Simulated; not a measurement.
# What PBE and CCSDT(Q) cost for AlH3F

AlH3F has 5 atoms, and is taken here as neutral and with spin multiplicity 2. A run at the CCSDT(Q)/cc-pVDZ level (47 basis functions) finished in 44 s, on 1 thread of an Arm Neoverse V1. Every run below took under a minute.

Neighbour distances: Al–H 1.59 Å. No bond of normal length joins AlH2, H and F, which come within 1.10 Å. The geometry need not be a minimum. Single points, computed with an electronic-structure code. Each run used 1 thread of an Arm Neoverse V1.

| Method | Basis | Energy (hartree) | Correlation energy (hartree) | Dipole (D) | Wall time | Notes |
| --- | --- | --- | --- | --- | --- | --- |
| PBE | cc-pVDZ (47 functions) | −343.74048 | – | – | 1.2 s | unrestricted |
| r²SCAN | cc-pVDZ (47 functions) | −343.90957 | – | 2.74 | 2.9 s | unrestricted; also forces |
| HF | cc-pVDZ (47 functions) | −343.01400 | – | – | 0.30 s | unrestricted |
| B3LYP | cc-pVDZ (47 functions) | −344.00639 | – | – | 1.4 s | unrestricted |
| BHLYP | cc-pVDZ (47 functions) | −343.93982 | – | – | 1.4 s | unrestricted |
| ωB97X-V | cc-pVDZ (47 functions) | −343.89841 | – | – | 6.5 s | unrestricted |
| B2PLYP | cc-pVDZ (47 functions) | −343.78003 | – | – | 1.6 s | 6 frozen orbitals; unrestricted |
| MP2 | STO-3G (17 functions) | −338.68386 | −0.04474 | – | 0.09 s | 6 frozen orbitals; unrestricted |
| RPA@PBE | cc-pVDZ (47 functions) | −343.44908 | −0.45690 | – | 2.0 s | 6 frozen orbitals; unrestricted |
| MRCISD+Q(3,3) | cc-pVDZ (47 functions) | −343.30733 | – | – | 1.9 s | frozen core; restricted open-shell |
| CCSD(T) | cc-pVDZ (47 functions) | −343.30933 | −0.29533 | – | 5.5 s | 6 frozen orbitals; unrestricted; also forces |
| CCSDT(Q) | cc-pVDZ (47 functions) | −343.31056 | −0.29657 | – | 44 s | 6 frozen orbitals; unrestricted |

No ratio to PBE/cc-pVDZ is drawn for the higher levels, because of different settings or searches for a lower state. CCSDT(Q)/cc-pVDZ lies 1.23 millihartree below CCSD(T)/cc-pVDZ.

The CCSDT(Q)/cc-pVDZ run was launched with `dft run in.yaml --threads 1 --pin off --events-out ev --progress --plain --max-ram 2393MiB`.

Times are wall-clock times, each measured once on a shared host, where other jobs can slow it. The program was a development build of December 2026, and later builds may differ in speed. Unless noted, its times include a search for a lower state from other starts. Results belong to these settings; their convergence is not shown here.
